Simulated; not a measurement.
# What r²SCAN and CCSD(T) cost for CH7B3FN3

CH7B3FN3 (SMILES CN1BNB(F)NB1) has 15 atoms, and is taken here as neutral and with spin multiplicity 1. A run at the CCSD(T)/def2-SVP level (147 basis functions) took 2.5 min, on 2 threads of an Intel Xeon at 2.5 GHz (Skylake/Cascade Lake). Every run below took under five minutes.

Neighbour distances include: B–F 1.34 Å, C–N 1.46 Å, B–N 1.42 to 1.44 Å, N–H 1.01 Å. Single points, computed with an electronic-structure code. Hardware for each run: 2 threads of an Intel Xeon at 2.5 GHz (Skylake/Cascade Lake).
- MP2 (def2-TZVPP, 346 functions; 8 frozen orbitals): 54 s; energy −380.57723 hartree, correlation energy −1.31623 hartree
- CCSD(T) (def2-SVP, 147 functions; 8 frozen orbitals): 2.5 min; energy −379.97162 hartree, correlation energy −1.14418 hartree

No cost ratio is given, since the runs differ in settings.

Another geometry was used too. Neighbour distances include: B–F 1.35 Å, C–N 1.46 Å, B–N 1.41 to 1.42 Å, N–H 1.01 Å. Single point, run with an electronic-structure code. Settings: def2-SVP (147 functions); no search from other starts. r²SCAN-D4 took 7.5 s on 2 threads of an Intel Xeon at 2.5 GHz (Skylake/Cascade Lake). Result: energy −380.78962 hartree, HOMO–LUMO gap 6.25 eV.

The CCSD(T)/def2-SVP run was launched with `dft run input.yaml --threads 2 --pin off --max-ram 5220MiB --events-out events.jsonl --progress --plain --runs-dir runs`.

Each time is the wall time of a single run on a shared host, where other jobs can slow it. The program was a development build of December 2026, and later builds may differ in speed. Unless noted, its times include a search for a lower state from other starts. The results hold for the settings shown, and need not be converged.
